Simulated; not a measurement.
# Si2HF at 3 levels of theory: results, times and hardware

Si2HF (SMILES F[SiH]=[Si]) has 4 atoms, and is taken here as neutral and with spin multiplicity 3, which need not be its ground state. A run at the CCSD(T)/def2-TZVPP level (129 basis functions) took 19 s, on 2 threads of an Arm Neoverse V2.

Neighbour distances: Si–Si 2.25 Å, Si–F 1.60 Å, Si–H 1.49 Å. Single points, computed with an electronic-structure code. Settings: unrestricted. Each run used 2 threads of an Arm Neoverse V2.

| Method | Basis | Energy (hartree) | Correlation energy (hartree) | Dipole (D) | Wall time | Notes |
| --- | --- | --- | --- | --- | --- | --- |
| PBE0 | def2-TZVPD (135 functions) | −679.10446 | – | 0.99 | 2.8 s | also forces |
| CCSD(T) | def2-TZVPP (129 functions) | −678.39444 | −0.47469 | – | 19 s | 11 frozen orbitals |

No cost ratio is given, since the runs differ in settings.

Another geometry was used too. Neighbour distances: Si–Si 2.19 Å, Si–F 1.66 Å, Si–H 1.48 Å. Single point, computed with an electronic-structure code. Settings: def2-SVP (55 functions); unrestricted; no search from other starts. r²SCAN-D4 took 1.2 s on 2 threads of an Arm Neoverse V2. Result: energy −679.00405 hartree.

The CCSD(T)/def2-TZVPP run was launched with `dft run input.yaml --threads 2 --pin off --max-ram 4350MiB --events-out events.jsonl --progress --plain --runs-dir runs`.

Times are wall-clock times, each measured once on a shared host, where other jobs can slow it. The program was a development build of December 2026, and later builds may differ in speed. Unless noted, its times include a search for a lower state from other starts. The results hold for the settings shown, and need not be converged.
